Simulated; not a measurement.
# How long does CCSD(T) take for CH6GeN?

CH6GeN (SMILES C[NH2+][GeH]) has 9 atoms, and is taken here with a charge of +1 and with spin multiplicity 1. A run at the CCSD(T)/def2-TZVP level (146 basis functions) needed 26 s, on 2 threads of an Arm Neoverse V1. Every run below took under a minute.

Neighbour distances include: Ge–N 2.12 Å, C–N 1.48 Å, Ge–H 1.61 Å, N–H 1.03 Å. Single points, computed with an electronic-structure code. Hardware for each run: 2 threads of an Arm Neoverse V1.

| Method | Basis | Energy (hartree) | Wall time | Notes |
| --- | --- | --- | --- | --- |
| r²SCAN-D4 | def2-SVP (90 functions) | −2172.79424 | 1.7 s | no search from other starts |
| HF | STO-3G (34 functions) | −2146.20833 | 0.16 s |  |

No cost ratio is given, since the runs differ in settings.

Another geometry was used too. Neighbour distances include: Ge–N 2.12 Å, C–N 1.49 Å, Ge–H 1.60 Å, N–H 1.03 Å. Single point, run with an electronic-structure code. Settings: def2-TZVP (146 functions). CCSD(T) (11 frozen orbitals) took 26 s on 2 threads of an Arm Neoverse V1. Result: energy −2171.62205 hartree, correlation energy −0.65536 hartree.

The CCSD(T)/def2-TZVP run was launched with `dft run input.yaml --threads 2 --pin off --max-ram 4350MiB --events-out events.jsonl --progress --plain --runs-dir runs`.

Each time is the wall time of a single run on a shared host, where other jobs can slow it. The program was a development build of December 2026, and later builds may differ in speed. Unless noted, its times include a search for a lower state from other starts. Results belong to these settings; their convergence is not shown here.
